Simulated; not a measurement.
# Be12Mn at 2 levels of theory: results, times and hardware

The system is a crystal of composition Be12Mn. A relaxation of cell and atoms at the r²SCAN level (13 atoms, 10×10×10 k mesh) took 2.2 min, on 4 threads of an Arm Neoverse V2.

Starting cell: 13 atoms, space group I4/mmm, edges of 5.504 Å, angles of 98.1°, 98.1° and 136°, 8.26 Å³ per atom. Relaxations of cell and atoms, computed with an electronic-structure code. Further output: populations. Settings: a 10×10×10 k mesh; spin-polarised.
- PBE (plane waves to 420 eV with PAW): 6.5 min on 1 thread of an Arm Neoverse V1; relaxed volume 8.11 Å³/atom, no gap, net moment 1.35 μB
- r²SCAN (plane waves to 500 eV with PAW): 2.2 min on 4 threads of an Arm Neoverse V2; relaxed volume 8.23 Å³/atom, no gap, net moment 2.03 μB

No ratio is drawn from the two times, since the runs differ in hardware and settings.

The r²SCAN run was launched with `dft run input.yaml --threads 4 --pin off --max-ram 8192MiB --backend cpu --events-out ev --progress --plain --runs-dir out`.

Times are wall-clock times, each measured once on a shared host, where other jobs can slow it. The times of the program are those of a development build of December 2026. With spin, its times can include a search for a lower state. Some runs may not have reached the lowest state. The results hold for the settings shown, and need not be converged.
